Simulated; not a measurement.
What PBE and PBE0 cost for In13Sb14H34

In13Sb14H34 has 61 atoms, and is taken here with a charge of +2 and with spin multiplicity 2. A run at the PBE0-D4/def2-SVP level (872 basis functions) finished in 52 s, on one NVIDIA H100 GPU and 10 threads of an AMD EPYC 7R13 (Zen 3).

Neighbour distances: In–Sb 2.81 to 2.98 Å, Sb–H 1.71 to 1.72 Å, In–H 1.73 to 1.74 Å. Single points, computed with an electronic-structure code. Settings: def2-SVP (872 functions); unrestricted; no search from other starts; density fitting; core potential. Each run used one NVIDIA H100 GPU and 10 threads of an AMD EPYC 7R13 (Zen 3).

Method      Energy (hartree)  Wall time  Notes
PBE-D4      −5855.65316       23 s       started from an earlier run
PBE0-D4     −5855.86317       52 s
r²SCAN0-D4  −5857.07225       57 s       started from an earlier run

No ratio to PBE-D4 is drawn for PBE0-D4 or r²SCAN0-D4, because of different settings or a start from an earlier run.

The PBE0-D4 run was launched with:
    dft run in.yaml --threads 10 --pin off --events-out ev --progress --plain --max-ram 110592MiB --backend cuda --devices 0, --max-vram 75GiB

Times are wall-clock times, each measured once on a host shared with other jobs, which makes it rough. The program was a development build of December 2026, and later builds may differ in speed. Results belong to these settings; their convergence is not shown here.
